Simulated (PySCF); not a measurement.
# C6H14B at 3 levels of theory: results, times and hardware

C6H14B (SMILES C[BH2-]C1CCCC1) has 21 atoms, and is taken here with a charge of −1 and with spin multiplicity 1. An NMR calculation at the PBE0/6-31++G** level (210 basis functions) finished in 29 s in PySCF, on 1 thread of an Arm Neoverse V2.

Neighbour distances: C–C 1.53 to 1.54 Å, B–C 1.65 to 1.66 Å, C–H 1.09 to 1.10 Å, B–H 1.23 Å. NMR calculations, run with PySCF 2.14.0 (with in-house routines). Settings: density fitting. Each run used 1 thread of an Arm Neoverse V2.

| Method | Basis | Mean C shielding (ppm) | Mean H shielding (ppm) | HOMO–LUMO gap (eV) | Wall time | Notes |
| --- | --- | --- | --- | --- | --- | --- |
| PBE | 6-31G (91 functions) | 163.6 | 31.71 | 5.65 | 15 s |  |
| B97-2 | pcSseg-1 (189 functions) | 154.1 | 30.99 | 6.75 | 24 s | also field gradients |
| PBE0 | 6-31++G** (210 functions) | 168.3 | 30.89 | 6.08 | 29 s | continuum solvent, chloroform; also field gradients |

No ratio to PBE/6-31G is drawn for B97-2/pcSseg-1 or PBE0/6-31++G**, since the runs differ in settings.

Times are wall-clock times, each measured once on a shared host, where other jobs can slow it. Results belong to these settings; their convergence is not shown here.
